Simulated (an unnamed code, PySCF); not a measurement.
C5H12S: results and run times by method

C5H12S (SMILES CC(C)CCS) has 18 atoms, and is taken here as neutral and with spin multiplicity 1. A run at the CCSD(T)/def2-TZVPP level (365 basis functions) needed 13 s in the unnamed code, on one NVIDIA H100 GPU and 2 threads of an AMD EPYC 7R13 (Zen 3).

Neighbour distances: C–S 1.81 Å, C–C 1.52 to 1.53 Å, S–H 1.34 Å, C–H 1.09 to 1.10 Å. Single points, computed with the unnamed code. Hardware for each run: one NVIDIA H100 GPU and 2 threads of an AMD EPYC 7R13 (Zen 3).

Method     Basis                       Energy (hartree)  Correlation energy (hartree)  HOMO–LUMO gap (eV)  Dipole (D)  Wall time  Notes
BLYP-D4    def2-TZVPP (365 functions)  −595.93852        –                             5.02                –           6.0 s
revPBE-D4  def2-TZVPP (365 functions)  −595.94769        –                             5.15                –           4.6 s
B97M-V     def2-TZVPP (365 functions)  −595.94725        –                             5.65                –           6.0 s
r²SCAN-D4  def2-TZVPP (365 functions)  −595.88923        –                             5.75                1.53        6.5 s      also forces
HSE06-D4   def2-TZVPP (365 functions)  −595.64579        –                             6.48                –           8.5 s
LC-ωPBE    def2-TZVPP (365 functions)  −595.81055        –                             12.24               –           11 s
PBE0-D4    def2-TZVPP (365 functions)  −595.66714        –                             7.26                –           7.5 s
B2PLYP     def2-TZVPP (365 functions)  −595.71655        –                             –                   –           7.5 s      10 frozen orbitals
MP2        def2-QZVPP (715 functions)  −595.10197        −1.13610                      –                   –           11 s       10 frozen orbitals
RPA@PBE    def2-TZVPP (365 functions)  −595.69009        −1.80487                      –                   –           7.0 s      10 frozen orbitals
CCSD(T)    def2-TZVPP (365 functions)  −595.13002        −1.18475                      –                   –           13 s       10 frozen orbitals

No ratio to BLYP-D4/def2-TZVPP is drawn for the higher levels, because of different settings or a GPU on a shared host.

Another geometry was used too. Neighbour distances: C–S 1.83 Å, C–C 1.52 to 1.53 Å, S–H 1.33 Å, C–H 1.09 to 1.10 Å. Single points, run with PySCF 2.14.0. Settings: 6-31G* (112 functions). Hardware for each run: 1 thread of an Intel Xeon at 2.7 GHz.

Method   Energy (hartree)  Correlation energy (hartree)  HOMO–LUMO gap (eV)  Dipole (D)  Notes
PBE      −595.45796        –                             5.41                1.72
r²SCAN   −595.76277        –                             5.96                1.78
B3LYP    −595.94528        –                             7.20                1.68
B2PLYP   −595.51045        –                             –                   –           10 frozen orbitals
CCSD(T)  −594.71273        −0.87887                      –                   –           10 frozen orbitals

The CCSD(T)/def2-TZVPP run was launched with:
    dft run in.yaml --threads 2 --pin off --events-out ev --progress --plain --max-ram 32768MiB --backend cuda --devices 0, --max-vram 18GiB

Times are wall-clock times, each measured once on a shared host, where other jobs can slow it. Other jobs may have used the GPU too. The unnamed code was a development build of December 2026, and later builds may differ in speed. Unless noted, its times include a search for a lower state from other starts. The results hold for the settings shown, and need not be converged.
